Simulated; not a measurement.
# AlN2H9 at 3 levels of theory: results, times and hardware

AlN2H9 has 12 atoms, and is taken here as neutral and with spin multiplicity 3, which need not be its ground state. A run at the PBE0-D4/def2-TZVP level (153 basis functions) took 2.9 s, on 4 threads of an Arm Neoverse V2.

Neighbour distances: Al–N 2.19 Å, Al–H 1.64 Å, N–H 1.03 Å. Single points, computed with an electronic-structure code. Settings: def2-TZVP (153 functions); unrestricted; no search from other starts. Each run used 4 threads of an Arm Neoverse V2.
- PBE-D4 (started from an earlier run): 1.9 s; energy −356.93122 hartree
- r²SCAN-D4 (started from an earlier run): 4.2 s; energy −357.10746 hartree
- PBE0-D4: 2.9 s; energy −356.94483 hartree

No ratio to PBE-D4 is drawn for r²SCAN-D4 or PBE0-D4, because of different settings or a start from an earlier run.

The PBE0-D4 run was launched with `dft run in.yaml --threads 4 --pin off --events-out ev --progress --plain --max-ram 3916MiB`.

Each time is the wall time of a single run on a host shared with other jobs, which makes it rough. The times of the program are those of a development build of December 2026. Results belong to these settings; their convergence is not shown here.
